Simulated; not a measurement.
# LiGeH3 at 6 levels of theory: results, times and hardware

LiGeH3 has 5 atoms, and is taken here as neutral and with spin multiplicity 1. A run at the CCSD(T)/def2-TZVPP level (109 basis functions) took 16 s, on 2 threads of an AMD EPYC 7571. Every run below took under a minute.

Neighbour distances: Li–Ge 2.40 Å, Ge–H 1.66 Å, Li–H 1.90 Å. Single points, computed with an electronic-structure code. Settings: def2-TZVPP (109 functions). Each one ran with 2 threads of an AMD EPYC 7571.

| Method | Energy (hartree) | Correlation energy (hartree) | HOMO–LUMO gap (eV) | Wall time | Notes |
| --- | --- | --- | --- | --- | --- |
| PBE-D4 | −2085.97878 | – | – | 2.8 s |  |
| r²SCAN-D4 | −2086.30576 | – | – | 5.5 s |  |
| B3LYP-D4 | −2086.38800 | – | – | 3.5 s |  |
| PBE0-D4 | −2086.03746 | – | 4.83 | 2.9 s |  |
| ωB97M-V | −2086.18414 | – | – | 13 s |  |
| CCSD(T) | −2084.89958 | −0.35072 | – | 16 s | 9 frozen orbitals |

With matching settings and hardware, r²SCAN-D4 took about 2.0 times as long as PBE-D4, ωB97M-V about 4.4 times and CCSD(T) about 5.7 times.

The CCSD(T) run was launched with `dft run in.yaml --threads 2 --pin off --events-out ev --progress --plain --max-ram 4352MiB`.

Each time is the wall time of a single run on a host shared with other jobs, which makes it rough. The times of the program are those of a development build of December 2026. Unless noted, its times include a search for a lower state from other starts. Results belong to these settings; their convergence is not shown here.
